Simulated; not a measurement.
How long does PBE0 take for Mg5Te5?

Mg5Te5 has 10 atoms, and is taken here as neutral and with spin multiplicity 1. A run at the PBE0-D4/def2-TZVP level (410 basis functions) finished in 42 s, on 4 threads of an Arm Neoverse V2, building on an earlier run. Every run below took under a minute.

Neighbour distances: Mg–Te 2.59 to 2.89 Å, Mg–Mg 2.95 to 3.38 Å. Single points, computed with an electronic-structure code. Settings: def2-TZVP (410 functions); no search from other starts; core potential; started from an earlier run. Hardware for each run: 4 threads of an Arm Neoverse V2.

Method     Energy (hartree)  HOMO–LUMO gap (eV)  Dipole (D)  Wall time  Notes
PBE-D4     −2340.41278       1.78                1.48        21 s       also forces
r²SCAN-D4  −2341.46113       2.21                –           37 s
PBE0-D4    −2340.60814       3.25                –           42 s

No ratio to PBE-D4 is drawn for r²SCAN-D4 or PBE0-D4, since the runs differ in settings.

The PBE0-D4 run was launched with:
    dft run in.yaml --threads 4 --pin off --events-out ev --progress --plain --max-ram 6963MiB

Each time is the wall time of a single run on a host shared with other jobs, which makes it rough. The program was a development build of December 2026, and later builds may differ in speed. Results belong to these settings; their convergence is not shown here.
